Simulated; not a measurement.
How long does r²SCAN take for NiCu?

The system is a crystal of composition NiCu. A run at the r²SCAN level (2 atoms, 20×20×20 k mesh) needed 2.5 min, on 1 thread of an AMD EPYC (Zen 3). Every run below took under five minutes.

Cell: 2 atoms, space group Pm-3m, edges of 2.835 Å, angles of 90°, 11.39 Å³ per atom. Single points with forces, stress, bands on a path, DOS, Bader charges and populations, run with an electronic-structure code. Settings: a 20×20×20 k mesh; no spin polarisation. Each run used 1 thread of an AMD EPYC (Zen 3).

Method  Basis        Gap (eV)  Pressure (GPa)  Wall time  Notes
PBE     PAW, 420 eV  none      0.0             94 s       also fields on a grid
r²SCAN  PAW, 500 eV  none      −7.5            2.5 min

No ratio is drawn from the two times, since the runs differ in settings.

Starting cell: 2 atoms, space group Pm-3m, edges of 2.796 Å, angles of 90°, 10.93 Å³ per atom. Relaxation of cell and atoms, computed with an electronic-structure code. Further output: populations. Settings: plane waves to 500 eV with PAW; a 16×16×16 k mesh; spin-polarised. r²SCAN took 2.6 min on 1 thread of an Arm Neoverse V1. Result: relaxed volume 10.91 Å³/atom, no gap, net moment 0.27 μB.

The r²SCAN (single point) run was launched with:
    dft run input.yaml --threads 1 --pin off --max-ram 2560MiB --backend cpu --events-out ev --progress --plain --runs-dir out

Each time is the wall time of a single run on a host shared with other jobs, which makes it rough. The times of the program are those of a development build of December 2026. With spin, its times can include a search for a lower state. Some runs may not have reached the lowest state. The results hold for the settings shown, and need not be converged.
